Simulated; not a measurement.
C5H5Al: results and run times by method

C5H5Al has 11 atoms, and is taken here as neutral and with spin multiplicity 1. A run at the CCSD(T)/def2-TZVPP level (267 basis functions) took 3.2 min, on 4 threads of an Intel Xeon Platinum 8488C (Sapphire Rapids), building on an earlier run. Every run below took under five minutes.

Neighbour distances: Al–C 2.36 Å, C–C 1.42 Å, C–H 1.09 Å. Single points, computed with an electronic-structure code. Settings: no search from other starts. Each one ran with 4 threads of an Intel Xeon Platinum 8488C (Sapphire Rapids).

Method      Basis                       Energy (hartree)  Correlation energy (hartree)  HOMO–LUMO gap (eV)  Dipole (D)  Wall time  Notes
LDA         def2-TZVP (222 functions)   −433.20819        –                             4.39                –           0.85 s     started from an earlier run
PBE-D4      def2-TZVP (222 functions)   −435.66088        –                             4.39                –           1.4 s      started from an earlier run
r²SCAN-D4   def2-TZVP (222 functions)   −435.89784        –                             4.70                1.27        2.6 s      started from an earlier run; also forces
HF          6-31G (68 functions)        −434.05217        –                             10.42               –           0.30 s
PBE0-D4     def2-TZVP (222 functions)   −435.70297        –                             5.95                –           1.9 s      started from an earlier run
r²SCANh-D4  def2-TZVP (222 functions)   −435.88843        –                             5.28                –           2.6 s      started from an earlier run
ωB97X-V     def2-TZVP (222 functions)   −435.94158        –                             9.78                –           4.4 s      started from an earlier run
MP2         def2-TZVP (222 functions)   −435.08863        −0.86078                      –                   –           2.0 s      10 frozen orbitals; started from an earlier run
RPA@PBE     def2-TZVP (222 functions)   −435.54854        −1.37081                      –                   –           3.3 s      10 frozen orbitals; started from an earlier run
CCSD(T)     def2-TZVPP (267 functions)  −435.17369        −0.94401                      –                   –           3.2 min    10 frozen orbitals; started from an earlier run

No ratio to PBE-D4/def2-TZVP is drawn for the higher levels, because of different settings or a start from an earlier run.

The CCSD(T)/def2-TZVPP run was launched with:
    dft run in.yaml --threads 4 --pin off --events-out ev --progress --plain --max-ram 4787MiB

Each time is the wall time of a single run on a shared host, where other jobs can slow it. The times of the program are those of a development build of December 2026. Results belong to these settings; their convergence is not shown here.
